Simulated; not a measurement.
# How long does PBE0 take for CeF3?

CeF3 has 4 atoms, and is taken here with a charge of +1 and with spin multiplicity 3, which need not be its ground state. A run at the PBE0-D4/def2-TZVP level (186 basis functions) took 62 s, on 4 threads of an Arm Neoverse V1. Every run below took under five minutes.

Neighbour distances: Ce–F 2.06 Å. Single points, computed with an electronic-structure code. Settings: def2-TZVP (186 functions); unrestricted; no search from other starts; core potential. Each one ran with 4 threads of an Arm Neoverse V1.

| Method | Energy (hartree) | Wall time | Notes |
| --- | --- | --- | --- |
| PBE-D4 | −774.25404 | 12 s | started from an earlier run |
| revPBE-D4 | −774.49982 | 18 s | started from an earlier run |
| PBE0-D4 | −774.20177 | 62 s |  |

No ratio to PBE-D4 is drawn for PBE0-D4, since the runs differ in settings.

The PBE0-D4 run was launched with `dft run in.yaml --threads 4 --pin off --events-out ev --progress --plain --max-ram 8704MiB`.

Each time is the wall time of a single run on a shared host, where other jobs can slow it. The program was a development build of December 2026, and later builds may differ in speed. The results hold for the settings shown, and need not be converged.
